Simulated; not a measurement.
# What HF and r²SCAN cost for LiBSi2H3Br

LiBSi2H3Br has 8 atoms, and is taken here as neutral and with spin multiplicity 1. A run at the r²SCAN-D4/def2-SVP level (106 basis functions) needed 2.0 s, on 2 threads of an Arm Neoverse V2. Every run below took under ten seconds.

Neighbour distances include: Si–Br 2.28 Å, B–Si 1.86 to 1.89 Å, Li–Si 2.58 to 2.63 Å, Li–B 2.42 Å. Single points, computed with an electronic-structure code. Hardware for each run: 2 threads of an Arm Neoverse V2.
- r²SCAN-D4 (def2-SVP, 106 functions; no search from other starts): 2.0 s; energy −3186.59645 hartree
- HF (STO-3G, 49 functions): 0.22 s; energy −3149.24443 hartree

No ratio is drawn from the two times, since the runs differ in settings.

The r²SCAN-D4/def2-SVP run was launched with `dft run input.yaml --threads 2 --pin off --max-ram 4350MiB --events-out events.jsonl --progress --plain --runs-dir runs`.

Each time is the wall time of a single run on a shared host, where other jobs can slow it. The program was a development build of December 2026, and later builds may differ in speed. Unless noted, its times include a search for a lower state from other starts. Results belong to these settings; their convergence is not shown here.
